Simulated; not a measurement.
# What PBE and CCSDT(Q) cost for CH5Ge

CH5Ge has 7 atoms, and is taken here with a charge of +1 and with spin multiplicity 3, which need not be its ground state. A run at the CCSDT(Q)/cc-pVDZ level (66 basis functions) finished in 8.5 s, on one NVIDIA H100 GPU and 2 threads of an AMD EPYC 7R13 (Zen 3). Every run below took under a minute.

Neighbour distances: Ge–C 1.96 Å, Ge–H 1.55 Å, C–H 1.09 Å. Single points, run with an electronic-structure code. Settings: cc-pVDZ (66 functions); unrestricted.

| Method | Energy (hartree) | Correlation energy (hartree) | Wall time | Hardware | Notes |
| --- | --- | --- | --- | --- | --- |
| PBE | −2117.24648 | – | 4.8 s | 1 thread, AMD EPYC 7R13 (Zen 3) |  |
| r²SCAN | −2117.59026 | – | 10 s | 1 thread, AMD EPYC 7R13 (Zen 3) | also forces |
| HF | −2115.69791 | – | 2.4 s | 1 thread, AMD EPYC 7R13 (Zen 3) |  |
| B3LYP | −2117.67555 | – | 7.5 s | 1 thread, AMD EPYC 7R13 (Zen 3) |  |
| PBE0 | −2117.31169 | – | 7.0 s | 1 thread, AMD EPYC 7R13 (Zen 3) | also forces |
| ωB97M-V | −2117.46611 | – | 20 s | 1 thread, AMD EPYC 7R13 (Zen 3) | also forces |
| B2PLYP | −2117.15038 | – | 6.5 s | 1 thread, AMD EPYC 7R13 (Zen 3) | 15 frozen orbitals |
| CCSD(T) | −2115.94813 | −0.25023 | 22 s | 1 thread, AMD EPYC 7R13 (Zen 3) | 15 frozen orbitals; also forces |
| CCSDT(Q) | −2115.94964 | −0.25173 | 8.5 s | 1 × NVIDIA H100 + 2 threads, AMD EPYC 7R13 (Zen 3) | 15 frozen orbitals |

No ratio to PBE is drawn for the higher levels, because of different hardware or settings or searches for a lower state. CCSDT(Q) lies 1.51 millihartree below CCSD(T).

The CCSDT(Q) run was launched with `dft run in.yaml --threads 2 --pin off --events-out ev --progress --plain --max-ram 24576MiB --backend cuda --devices 0, --max-vram 18GiB`.

Times are wall-clock times, each measured once on a host shared with other jobs, which makes it rough. Other jobs may have used the GPU too. The program was a development build of December 2026, and later builds may differ in speed. Unless noted, its times include a search for a lower state from other starts. The results hold for the settings shown, and need not be converged.
